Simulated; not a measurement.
# How long does MP2 take for Cu6Si?

Cu6Si has 7 atoms, and is taken here with a charge of +1 and with spin multiplicity 2. A run at the MP2/def2-SVP level (204 basis functions) took 80 s, on 4 threads of an Intel Xeon at 2.5 GHz, building on an earlier run.

Neighbour distances: Cu–Cu 2.40 to 2.58 Å, Cu–Si 2.29 to 3.03 Å. Single points, run with an electronic-structure code. Settings: unrestricted; no search from other starts. Hardware for each run: 4 threads of an Intel Xeon at 2.5 GHz.
- PBE-D4 (def2-SVP, 204 functions; started from an earlier run): 21 s; energy −10129.46621 hartree
- r²SCAN-D4 (def2-TZVP, 307 functions; started from an earlier run): 2.0 min; energy −10132.51291 hartree
- HF (STO-3G, 117 functions): 2.9 min; energy −10008.50626 hartree
- PBE0-D4 (def2-SVP, 204 functions; started from an earlier run): 42 s; energy −10129.47142 hartree
- MP2 (def2-SVP, 204 functions; 59 frozen orbitals; started from an earlier run): 80 s; energy −10122.95365 hartree, correlation energy −2.06662 hartree

No ratio to PBE-D4/def2-SVP is drawn for r²SCAN-D4/def2-TZVP, PBE0-D4/def2-SVP or MP2/def2-SVP, because of different settings or a start from an earlier run. ⟨S²⟩ of the unrestricted determinant reaches 8.86, against 0.75 for a pure spin state.

The MP2/def2-SVP run was launched with `dft run in.yaml --threads 4 --pin off --events-out ev --progress --plain --max-ram 6963MiB`.

Times are wall-clock times, each measured once on a shared host, where other jobs can slow it. The times of the program are those of a development build of December 2026. Results belong to these settings; their convergence is not shown here.
